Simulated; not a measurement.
# The cost of calculations on K3GeNH2O3

The system is a periodic cell of composition K3GeNH2O3. A run at the r²SCAN level (20 atoms, 4×4×3 k mesh) finished in 87 s, on 1 thread of an Intel Xeon Platinum 8488C (Sapphire Rapids). Every run below took under five minutes.

Cell: 20 atoms, space group P-1, edges of 6.468, 6.777 and 7.297 Å, angles of 96.3°, 101.4° and 91.6°, 15.56 Å³ per atom. Single points with forces, stress, populations and field gradients, run with an electronic-structure code. Settings: a 4×4×3 k mesh; no spin polarisation. Each one ran with 1 thread of an Intel Xeon Platinum 8488C (Sapphire Rapids).

| Method | Basis | Gap (eV) | Pressure (GPa) | Largest force (eV/Å) | Wall time | Notes |
| --- | --- | --- | --- | --- | --- | --- |
| PBE | PAW, 420 eV | 3.19 | 0.1 | 0.280 | 41 s |  |
| r²SCAN | PAW, 500 eV | 3.70 | −2.8 | 0.608 | 87 s | also fields on a grid |

No ratio is drawn from the two times, since the runs differ in settings.

The r²SCAN run was launched with `dft run input.yaml --threads 1 --pin off --max-ram 2560MiB --backend cpu --events-out ev --progress --plain --runs-dir out`.

Each time is the wall time of a single run on a host shared with other jobs, which makes it rough. The times of the program are those of a development build of December 2026. Gaps are read on the k mesh, which can miss the band edges. Results belong to these settings; their convergence is not shown here.
